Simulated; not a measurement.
# What PBE and CCSD(T) cost for Sn4Si

Sn4Si has 5 atoms, and is taken here as neutral and with spin multiplicity 5, which need not be its ground state. A run at the CCSD(T)/def2-SVP level (122 basis functions) took 2.0 min, on 4 threads of an Arm Neoverse V2, building on an earlier run. Every run below took under five minutes.

Neighbour distances: Sn–Sn 3.15 to 3.35 Å, Sn–Si 2.61 to 2.74 Å. Single points, computed with an electronic-structure code. Settings: unrestricted; no search from other starts; core potential; started from an earlier run. Each run used 4 threads of an Arm Neoverse V2.

| Method | Basis | Energy (hartree) | Correlation energy (hartree) | Wall time | Notes |
| --- | --- | --- | --- | --- | --- |
| BLYP-D4 | def2-TZVP (237 functions) | −1146.59831 | – | 9.5 s |  |
| PBE-D4 | def2-TZVP (237 functions) | −1146.64690 | – | 8.0 s |  |
| r²SCAN-D4 | def2-TZVP (237 functions) | −1147.07080 | – | 23 s |  |
| HF | def2-TZVP (237 functions) | −1142.39416 | – | 34 s |  |
| PBE0-D4 | def2-TZVP (237 functions) | −1146.68718 | – | 26 s |  |
| MP2 | def2-TZVP (237 functions) | −1143.71401 | −1.31982 | 22 s | 21 frozen orbitals |
| CCSD(T) | def2-SVP (122 functions) | −1142.77313 | −0.50222 | 2.0 min | 21 frozen orbitals |

No ratio to PBE-D4/def2-TZVP is drawn for the higher levels, because of different settings or a start from an earlier run. ⟨S²⟩ of the unrestricted determinant reaches 6.17, against 6.00 for a pure spin state.

The CCSD(T)/def2-SVP run was launched with `dft run in.yaml --threads 4 --pin off --events-out ev --progress --plain --max-ram 4787MiB`.

Each time is the wall time of a single run on a shared host, where other jobs can slow it. The program was a development build of December 2026, and later builds may differ in speed. The results hold for the settings shown, and need not be converged.
